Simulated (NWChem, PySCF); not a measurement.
# How long does PBE0 take for C2H5AlS?

C2H5AlS (SMILES C=C[S][AlH2]) has 9 atoms, and is taken here as neutral and with spin multiplicity 1. A run at the PBE0/def2-SVP level (89 basis functions) needed 38 s in PySCF, on 1 thread of an Intel Xeon at 2.7 GHz.

Neighbour distances include: Al–S 2.20 Å, C–S 1.79 Å, C–C 1.33 Å, Al–H 1.53 to 1.54 Å. Single points, run with PySCF 2.14.0. Each run used 1 thread of an Intel Xeon at 2.7 GHz.

| Method | Basis | Energy (hartree) | HOMO–LUMO gap (eV) | Dipole (D) | Wall time | Notes |
| --- | --- | --- | --- | --- | --- | --- |
| BP86 | 6-311+G** (134 functions) | −719.92094 | 3.55 | 1.41 | 67 s | also forces |
| TPSS | cc-pVTZ (198 functions) | −719.94679 | 3.82 | 1.43 | 3.6 min | also forces |
| HF | def2-SVP (89 functions) | −717.82354 | 11.00 | 1.65 | 12 s | also forces |
| B3LYP | 6-31G* (78 functions) | −719.83188 | 5.03 | 1.62 | 34 s | Cartesian functions; also forces |
| M06-2X | cc-pVTZ (198 functions) | −719.80532 | 7.20 | 1.43 | 4.3 min | also forces |
| PBE0 | def2-SVP (89 functions) | −719.21194 | 5.49 | 1.48 | 38 s | also forces |
| B2PLYP | 6-31G (54 functions) | −719.29103 | – | – | 19 s | 12 frozen orbitals |

With matching settings and hardware, M06-2X/cc-pVTZ took about 1.2 times as long as TPSS/cc-pVTZ. No ratio to TPSS/cc-pVTZ is drawn for B3LYP/6-31G*, PBE0/def2-SVP or B2PLYP/6-31G, since the runs differ in settings.

The geometry is the same as above. Single points, run with NWChem 7.3.0. Hardware for each run: 1 thread of an Intel Xeon Platinum 8488C (Sapphire Rapids).

| Method | Basis | Energy (hartree) | HOMO–LUMO gap (eV) | Dipole (D) | Notes |
| --- | --- | --- | --- | --- | --- |
| BP86 | 6-311+G** (134 functions) | −719.92094 | 3.55 | 1.41 | also forces |
| B3LYP | 6-31G* (78 functions) | −719.83188 | 5.03 | 1.62 | Cartesian functions; also forces |
| B2PLYP | 6-31G (54 functions) | −719.29104 | – | – | 12 frozen orbitals |

No ratio to BP86/6-311+G** is drawn for B3LYP/6-31G* or B2PLYP/6-31G, since the runs differ in settings.

The PBE0/def2-SVP run was launched with `OMP_NUM_THREADS=1 python input.py`.

Each time is the wall time of a single run on a shared host, where other jobs can slow it. Results belong to these settings; their convergence is not shown here.
